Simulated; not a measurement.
# MgAg2In at 2 levels of theory: results, times and hardware

The system is a crystal of composition MgAg2In. A relaxation of cell and atoms at the r²SCAN level (4 atoms, 12×12×12 k mesh) needed 91 s, on 1 thread of an Arm Neoverse V1.

Starting cell: 4 atoms, space group Fm-3m, edges of 4.734 Å, angles of 60°, 18.76 Å³ per atom. Relaxations of cell and atoms, computed with an electronic-structure code. Settings: a 12×12×12 k mesh; no spin polarisation.

| Method | Basis | Relaxed volume (Å³/atom) | Gap (eV) | Wall time | Hardware |
| --- | --- | --- | --- | --- | --- |
| PBE | PAW, 420 eV | 19.37 | none | 45 s | 1 thread, Arm Neoverse V2 |
| r²SCAN | PAW, 500 eV | 18.72 | none | 91 s | 1 thread, Arm Neoverse V1 |

No cost ratio is given, since the runs differ in hardware and settings.

The r²SCAN run was launched with `dft run input.yaml --threads 1 --pin off --max-ram 2560MiB --backend cpu --events-out ev --progress --plain --runs-dir out`.

Times are wall-clock times, each measured once on a host shared with other jobs, which makes it rough. The program was a development build of December 2026, and later builds may differ in speed. Results belong to these settings; their convergence is not shown here.
